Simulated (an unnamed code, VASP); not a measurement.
# What HSE06 cost for Zn31S31

The system is a supercell of composition Zn31S31. A run at the HSE06 level (62 atoms, 1×1×1 shifted k mesh) took 21 s in the unnamed code, on one NVIDIA GB200 GPU and 8 threads of an Arm Neoverse V2.

Cell: 62 atoms, edges of 10.713 Å, angles of 90°, 19.83 Å³ per atom. Single point with forces, populations and analysis of states, run with the unnamed code. Settings: plane waves to 420 eV with PAW; a 1×1×1 shifted k mesh; no spin polarisation; symmetry off. HSE06 took 21 s on one NVIDIA GB200 GPU and 8 threads of an Arm Neoverse V2. Result: gap 3.52 eV, largest force 0.087 eV/Å.

The cell is the same as above. Single point with forces, stress and fields on a grid, computed with VASP 6.6.1. Settings: plane waves to 400 eV with PAW (S, Zn); a 1×1×1 shifted k mesh; no spin polarisation; symmetry off. PBEsol result: gap 2.56 eV, pressure 0.3 GPa, largest force 0.022 eV/Å.

The HSE06 run was launched with `dft run in.yaml --threads 8 --pin off --max-ram 118750MiB --runs-dir r --events-out ev --progress --plain --backend cuda --devices 0, --max-vram 170GiB`.

Times are wall-clock times, each measured once on a shared host, where other jobs can slow it. Other jobs may have used the GPU too. The times of the unnamed code are those of a development build of December 2026. Gaps lie between the cell's highest filled and lowest empty level on the k mesh. The results hold for the settings shown, and need not be converged.
